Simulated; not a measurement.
# Timings for GaAsH3: PBE, CCSDT(Q) and more

GaAsH3 has 5 atoms, and is taken here with a charge of +1 and with spin multiplicity 1. A run at the CCSDT(Q)/cc-pVDZ level (69 basis functions) finished in 27 s, on 1 thread of an Intel Xeon at 2.5 GHz. Every run below took under a minute.

Neighbour distances: Ga–As 2.46 Å, As–H 1.52 to 1.53 Å, Ga–H 1.60 Å. Single points, computed with an electronic-structure code. Settings: cc-pVDZ (69 functions). Each one ran with 1 thread of an Intel Xeon at 2.5 GHz.

| Method | Energy (hartree) | Correlation energy (hartree) | Wall time | Notes |
| --- | --- | --- | --- | --- |
| LDA | −4155.80667 | – | 1.6 s | unrestricted |
| PBE | −4161.52793 | – | 4.3 s | unrestricted |
| r²SCAN | −4162.12935 | – | 11 s | unrestricted |
| HF | −4158.84409 | – | 15 s | unrestricted |
| B3LYP | −4162.25574 | – | 5.5 s | unrestricted |
| PBE0 | −4161.63147 | – | 6.5 s | unrestricted |
| ωB97M-V | −4161.91655 | – | 34 s | unrestricted |
| PBE-QIDH | −4160.84706 | – | 14 s | 28 frozen orbitals; unrestricted |
| MP2 | −4159.05763 | −0.21458 | 3.3 s | no frozen orbitals; no search from other starts |
| RPA@PBE | −4159.13116 | −0.32804 | 8.5 s | 28 frozen orbitals; unrestricted |
| CCSD(T) | −4159.04481 | −0.20177 | 6.5 s | 28 frozen orbitals |
| BCCD(T) | −4159.04469 | −0.20060 | 32 s | 28 frozen orbitals; unrestricted |
| CCSDT | −4159.04598 | −0.20293 | 22 s | 28 frozen orbitals |
| CCSDT(Q) | −4159.04639 | −0.20334 | 27 s | 28 frozen orbitals |

With matching settings and hardware, CCSDT(Q) took about 4.1 times as long as CCSD(T). ⟨S²⟩ of the unrestricted determinant reaches 0.25, against 0.00 for a pure spin state. CCSDT(Q) lies 1.58 millihartree below CCSD(T). The T1 diagnostic reaches 0.085, so coupled cluster is less dependable here than usual.

The CCSDT(Q) run was launched with `dft run in.yaml --threads 1 --pin off --events-out ev --progress --plain --max-ram 2393MiB`.

Each time is the wall time of a single run on a shared host, where other jobs can slow it. The times of the program are those of a development build of December 2026. Unless noted, its times include a search for a lower state from other starts. Results belong to these settings; their convergence is not shown here.
